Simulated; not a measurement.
# AlH2O2: results and run times by method

AlH2O2 has 5 atoms, and is taken here with a charge of −1 and with spin multiplicity 1. A run at the CCSD(T)/def2-TZVPPD level (162 basis functions) finished in 30 s, on 2 threads of an Intel Xeon at 2.5 GHz.

Neighbour distances: Al–O 1.79 Å, O–O 1.45 Å, Al–H 1.75 Å, O–H 0.98 Å. Single points, run with an electronic-structure code. Settings: def2-TZVPPD (162 functions). Hardware for each run: 2 threads of an Intel Xeon at 2.5 GHz.

| Method | Energy (hartree) | Correlation energy (hartree) | HOMO–LUMO gap (eV) | Wall time | Notes |
| --- | --- | --- | --- | --- | --- |
| PBE-D4 | −393.82791 | – | – | 2.6 s |  |
| r²SCAN-D4 | −394.00631 | – | – | 5.5 s |  |
| B3LYP-D4 | −394.14216 | – | – | 4.0 s |  |
| PBE0-D4 | −393.83317 | – | 3.75 | 3.4 s |  |
| ωB97M-V | −394.04708 | – | – | 11 s |  |
| CCSD(T) | −393.41854 | −0.62489 | – | 30 s | 7 frozen orbitals |

On like hardware and at like settings, r²SCAN-D4 took about 2.1 times as long as PBE-D4, ωB97M-V about 4.0 times and CCSD(T) about 11 times.

The CCSD(T) run was launched with `dft run in.yaml --threads 2 --pin off --events-out ev --progress --plain --max-ram 4352MiB`.

Each time is the wall time of a single run on a host shared with other jobs, which makes it rough. The times of the program are those of a development build of December 2026. Unless noted, its times include a search for a lower state from other starts. The results hold for the settings shown, and need not be converged.
